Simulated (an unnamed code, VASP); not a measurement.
# NaBI4 at 2 levels of theory: results, times and hardware

The system is a crystal of composition NaBI4. A relaxation of cell and atoms at the r²SCAN+rVV10 level (6 atoms, 4×4×6 k mesh) took 5.3 min in the unnamed code, on 2 threads of an Arm Neoverse V1.

Starting cell: 6 atoms, space group Cmmm, edges of 6.664, 6.664 and 4.991 Å, angles of 90°, 90° and 94°, 36.85 Å³ per atom. Relaxation of cell and atoms, run with the unnamed code. Settings: plane waves to 500 eV with PAW; a 4×4×6 k mesh; no spin polarisation. r²SCAN+rVV10 took 5.3 min on 2 threads of an Arm Neoverse V1. Result: relaxed volume 38.74 Å³/atom, gap 1.15 eV.

The cell is the same as at the start above. Single point with forces, stress and fields on a grid, run with VASP 6.6.1. Settings: plane waves to 500 eV with PAW (B, I, Na_pv); a 4×4×4 k mesh; no spin polarisation; PBEsol. Result: gap 1.32 eV, pressure 0.1 GPa, largest force 0.033 eV/Å.

The r²SCAN+rVV10 run was launched with `dft run input.yaml --threads 2 --pin off --max-ram 2211MiB --backend cpu --events-out ev --progress --plain --runs-dir out`.

Times are wall-clock times, each measured once on a host shared with other jobs, which makes it rough. The unnamed code was a development build of December 2026, and later builds may differ in speed. Gaps are read on the k mesh, which can miss the band edges. The results hold for the settings shown, and need not be converged.
